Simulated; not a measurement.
# The cost of calculations on CuHgSeBr

The system is a crystal of composition CuHgSeBr. A run at the HSE06 level (16 atoms, 2×6×2 k mesh) took 9.4 min, on 6 threads of an Intel Xeon 6975P-C (Granite Rapids). Every run below took under ten minutes.

Cell: 16 atoms, space group Pmma, edges of 10.066, 4.281 and 9.716 Å, angles of 90°, 26.17 Å³ per atom. Single points with forces, stress, DOS, Bader charges, populations and fields on a grid, computed with an electronic-structure code. Settings: no spin polarisation. Each one ran with 6 threads of an Intel Xeon 6975P-C (Granite Rapids).
- r²SCAN (plane waves to 500 eV with PAW (an earlier set); 4×8×4 mesh; also bands on a path): 1.7 min; gap 0.85 eV, pressure 0.0 GPa, largest force 0.006 eV/Å
- HSE06 (plane waves to 420 eV with PAW (an earlier set); 2×6×2 mesh; also bands on a path): 9.4 min; gap 1.74 eV, pressure 0.8 GPa, largest force 0.414 eV/Å
- PBE0 (plane waves to 420 eV with PAW (an earlier set); 2×6×2 mesh): 4.6 min; gap 2.40 eV, pressure 0.7 GPa, largest force 0.431 eV/Å

No ratio to r²SCAN is drawn for HSE06 or PBE0, since the runs differ in settings.

Starting cell: 16 atoms, space group Pmma, edges of 10.201, 4.312 and 9.256 Å, angles of 90°, 25.45 Å³ per atom. Relaxation of cell and atoms, run with an electronic-structure code. Settings: plane waves to 500 eV with PAW (an earlier set); a 4×6×4 k mesh; no spin polarisation. r²SCAN took 6.7 min on 6 threads of an Intel Xeon 6975P-C (Granite Rapids). Result: relaxed volume 26.17 Å³/atom, gap 0.85 eV.

The HSE06 run was launched with `dft run input.yaml --threads 6 --pin off --max-ram 14336MiB --backend cpu --events-out ev --progress --plain --runs-dir out`.

Each time is the wall time of a single run on a shared host, where other jobs can slow it. The program was a development build of December 2026, and later builds may differ in speed. Gaps are read on the k mesh, which can miss the band edges. The results hold for the settings shown, and need not be converged.
